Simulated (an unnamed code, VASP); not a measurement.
# ZnSnI6 at 2 levels of theory: results, times and hardware

The system is a crystal of composition ZnSnI6. A relaxation of cell and atoms at the r²SCAN+rVV10 level (8 atoms, 4×4×4 k mesh) finished in 2.2 min in the unnamed code, on 4 threads of an Arm Neoverse V1.

Starting cell: 8 atoms, space group P4/mmm, edges of 5.498, 5.498 and 8.343 Å, angles of 90°, 31.52 Å³ per atom. Relaxation of cell and atoms, run with the unnamed code. Settings: plane waves to 500 eV with PAW; a 4×4×4 k mesh; no spin polarisation. r²SCAN+rVV10 took 2.2 min on 4 threads of an Arm Neoverse V1. Result: relaxed volume 33.07 Å³/atom, no gap.

The cell is the same as at the start above. Single point with forces and stress, computed with VASP 6.6.1. Settings: plane waves to 500 eV with PAW (I, Sn_d, Zn); a 4×4×2 k mesh; no spin polarisation; PBEsol. Result: no gap, pressure 0.0 GPa.

The r²SCAN+rVV10 run was launched with `dft run input.yaml --threads 4 --pin off --max-ram 4608MiB --backend cpu --events-out ev --progress --plain --runs-dir out`.

Each time is the wall time of a single run on a host shared with other jobs, which makes it rough. The times of the unnamed code are those of a development build of December 2026. The results hold for the settings shown, and need not be converged.
